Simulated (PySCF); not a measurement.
# How long does PBE0 take for C9H17B?

C9H17B (SMILES B1CCCC1C1CCCC1) has 27 atoms, and is taken here as neutral and with spin multiplicity 1. An NMR calculation at the PBE0/pcSseg-1 level (255 basis functions) finished in 65 s in PySCF, on 1 thread of an Arm Neoverse V1. Every run below took under five minutes.

Neighbour distances: C–C 1.52 to 1.54 Å, B–C 1.57 Å, C–H 1.10 to 1.12 Å, B–H 1.21 Å. NMR calculations, computed with PySCF 2.14.0 (with in-house routines). Settings: pcSseg-1 (255 functions); density fitting. Hardware for each run: 1 thread of an Arm Neoverse V1.
- KT2: 88 s; mean C shielding 145.1 ppm, mean H shielding 29.28 ppm, HOMO–LUMO gap 4.85 eV
- PBE0 (continuum solvent, cyclohexane): 65 s; mean C shielding 147.8 ppm, mean H shielding 29.44 ppm, HOMO–LUMO gap 7.14 eV

No cost ratio is given, since the runs differ in settings.

Times are wall-clock times, each measured once on a shared host, where other jobs can slow it. The results hold for the settings shown, and need not be converged.
